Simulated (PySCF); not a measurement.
What r²SCAN and TPSSh cost for SmSF

SmSF has 3 atoms, and is taken here with a charge of −1 and with spin multiplicity 1. A run at the TPSSh level (63 basis functions) finished in 2.0 s in PySCF, on 2 threads of an Arm Neoverse V2, building on an earlier run.

Neighbour distances: Sm–S 2.61 Å, Sm–F 2.20 Å. Single points with forces, computed with PySCF 2.14.0. Settings: Sm lcecp-0-SVP with ECP52, S def2-SVP, F def2-SVP (63 functions); density fitting; 6 f electrons in the core, outside the multiplicity; started from an earlier run. Hardware for each run: 2 threads of an Arm Neoverse V2.

Method  Energy (hartree)  HOMO–LUMO gap (eV)  Wall time
r²SCAN  −526.75568        1.10                2.1 s
TPSSh   −526.82391        1.43                2.0 s

No ratio is drawn from the two times, because of a start from an earlier run. The highest filled level lies above zero in at least one run, where the extra charge is then held only by the finite basis.

The TPSSh run was launched with:
    OMP_NUM_THREADS=2 python run.py

Each time is the wall time of a single run on a shared host, where other jobs can slow it. The results hold for the settings shown, and need not be converged.
